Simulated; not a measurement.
# AlGeNH5OF at 4 levels of theory: results, times and hardware

AlGeNH5OF (SMILES [NH2][Al]([F])[O][GeH3]) has 10 atoms, and is taken here as neutral and with spin multiplicity 1. A run at the CCSD(T)/def2-SVP level (117 basis functions) finished in 18 s, on 2 threads of an Arm Neoverse V1.

Neighbour distances include: Ge–O 1.79 Å, Al–F 1.68 Å, Al–O 1.70 Å, Al–N 1.77 Å. Single points, run with an electronic-structure code. Each run used 2 threads of an Arm Neoverse V1.

| Method | Basis | Energy (hartree) | Correlation energy (hartree) | HOMO–LUMO gap (eV) | Dipole (D) | Wall time | Notes |
| --- | --- | --- | --- | --- | --- | --- | --- |
| PBE0 | def2-TZVPD (259 functions) | −2551.94421 | – | 6.67 | 1.49 | 14 s | also forces |
| MP2 | def2-TZVPP (253 functions) | −2550.30261 | −1.03747 | – | – | 8.1 s | 17 frozen orbitals |
| CCSD(T) | def2-SVP (117 functions) | −2549.49685 | −0.87826 | – | – | 18 s | 17 frozen orbitals |

No ratio to PBE0/def2-TZVPD is drawn for MP2/def2-TZVPP or CCSD(T)/def2-SVP, since the runs differ in settings.

Another geometry was used too. Neighbour distances include: Ge–O 1.73 Å, Al–F 1.65 Å, Al–O 1.67 Å, Al–N 1.77 Å. Single point, computed with an electronic-structure code. Settings: def2-SVP (117 functions); no search from other starts. r²SCAN-D4 took 2.4 s on 2 threads of an Arm Neoverse V1. Result: energy −2551.78095 hartree.

The CCSD(T)/def2-SVP run was launched with `dft run input.yaml --threads 2 --pin off --max-ram 4350MiB --events-out events.jsonl --progress --plain --runs-dir runs`.

Times are wall-clock times, each measured once on a host shared with other jobs, which makes it rough. The program was a development build of December 2026, and later builds may differ in speed. Unless noted, its times include a search for a lower state from other starts. The results hold for the settings shown, and need not be converged.
